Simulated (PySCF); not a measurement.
# The cost of calculations on C2H5BN2O2

C2H5BN2O2 (SMILES NBNC(=O)C=O) has 12 atoms, and is taken here as neutral and with spin multiplicity 1. An NMR calculation at the B97-2/pcSseg-1 level (144 basis functions) needed 12 s in PySCF, on 1 thread of an Arm Neoverse V1.

Neighbour distances include: C–O 1.20 to 1.22 Å, C–N 1.35 Å, B–N 1.39 to 1.46 Å, C–C 1.53 Å. NMR calculations, run with PySCF 2.14.0 (with in-house routines). Settings: pcSseg-1 (144 functions); density fitting. Each run used 1 thread of an Arm Neoverse V1.

| Method | Mean C shielding (ppm) | Mean H shielding (ppm) | HOMO–LUMO gap (eV) | Wall time |
| --- | --- | --- | --- | --- |
| LDA | −6.2 | 24.49 | 2.43 | 16 s |
| BLYP | −4.0 | 25.27 | 2.59 | 19 s |
| B97-2 | 5.8 | 25.34 | 4.83 | 12 s |
| BHandHLYP | 0.3 | 25.50 | 7.87 | 12 s |
| mPW1PW91 | 2.0 | 25.23 | 5.21 | 12 s |

On like hardware and at like settings, mPW1PW91 took about 0.78 times as long as LDA. A ratio under one can come from fewer iterations or a quieter host.

Each time is the wall time of a single run on a host shared with other jobs, which makes it rough. The results hold for the settings shown, and need not be converged.
